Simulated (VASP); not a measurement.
# The cost of calculations on CHBrFI

The system is CHBrFI in a periodic box. A run at the r²SCAN0 level (5 atoms, 1×1×1 k mesh) finished in 18 min in VASP, with 1 MPI rank on an Intel Xeon 6975P-C (Granite Rapids).

Cell: 5 atoms, edges of 12.000, 12.000 and 11.000 Å, angles of 90°. Single points with forces and stress, computed with VASP 6.6.1. Settings: a 1×1×1 k mesh; no spin polarisation. Each one ran with 1 MPI rank on an Intel Xeon 6975P-C (Granite Rapids).

| Method | Basis | Gap (eV) | Largest force (eV/Å) | Wall time | Notes |
| --- | --- | --- | --- | --- | --- |
| PBE | PAW (Br, C, F, H, I), 520 eV | 3.84 | 1.149 | 91 s | also fields on a grid |
| r²SCAN0 | PAW (Br, C_h, F_h, H_h, I), 900 eV | 6.16 | 0.260 | 18 min |  |

No cost ratio is given, since the runs differ in settings. The time of r²SCAN0 includes a first step with PBE, which took 2.5 min.

Each step of the r²SCAN0 run was launched with `mpirun -np 1 vasp_gam > vasp.out`.

Times are wall-clock times, each measured once on a host shared with other jobs, which makes it rough. Gaps lie between the cell's highest filled and lowest empty level on the k mesh. The results hold for the settings shown, and need not be converged.
